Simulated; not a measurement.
Timings for C2H7N3Si2: HF and r²SCAN

C2H7N3Si2 (SMILES N#C[SiH]1CN[SiH2]N1) has 14 atoms, and is taken here as neutral and with spin multiplicity 1. A run at the r²SCAN-D4/def2-SVP level (141 basis functions) took 2.2 s, on 4 threads of an Arm Neoverse V1. Every run below took under ten seconds.

Neighbour distances include: Si–N 1.71 to 1.75 Å, Si–C 1.87 to 1.91 Å, C–N 1.15 to 1.45 Å, Si–H 1.46 to 1.47 Å. Single points, computed with an electronic-structure code. Each run used 4 threads of an Arm Neoverse V1.

Method     Basis                     Energy (hartree)  Wall time  Notes
r²SCAN-D4  def2-SVP (141 functions)  −823.16813        2.2 s      no search from other starts
HF         STO-3G (50 functions)     −811.40091        0.18 s

No ratio is drawn from the two times, since the runs differ in settings.

The r²SCAN-D4/def2-SVP run was launched with:
    dft run input.yaml --threads 4 --pin off --max-ram 7830MiB --events-out events.jsonl --progress --plain --runs-dir runs

Each time is the wall time of a single run on a shared host, where other jobs can slow it. The times of the program are those of a development build of December 2026. Unless noted, its times include a search for a lower state from other starts. Results belong to these settings; their convergence is not shown here.
